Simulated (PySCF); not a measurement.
C2H3DyN: results and run times by method

C2H3DyN has 7 atoms, and is taken here with a charge of +2 and with spin multiplicity 1. A run at the ωB97X level (88 basis functions) needed 3.7 s in PySCF, on 2 threads of an AMD EPYC 9R14 (Zen 4), building on an earlier run.

Neighbour distances: Dy–N 2.41 Å, C–N 1.16 Å, C–C 1.43 Å, C–H 1.10 Å. Single points with forces, computed with PySCF 2.14.0. Settings: Dy lcecp-0-SVP with ECP56, N def2-SVP, C def2-SVP, H def2-SVP (88 functions); density fitting; 10 f electrons in the core, outside the multiplicity; started from an earlier run. Each one ran with 2 threads of an AMD EPYC 9R14 (Zen 4).

Method  Energy (hartree)  HOMO–LUMO gap (eV)  Wall time
revPBE  −163.04821        5.19                3.5 s
ωB97X   −163.02890        11.94               3.7 s

No cost ratio is given, because of a start from an earlier run.

The ωB97X run was launched with:
    OMP_NUM_THREADS=2 python run.py

Each time is the wall time of a single run on a host shared with other jobs, which makes it rough. The results hold for the settings shown, and need not be converged.
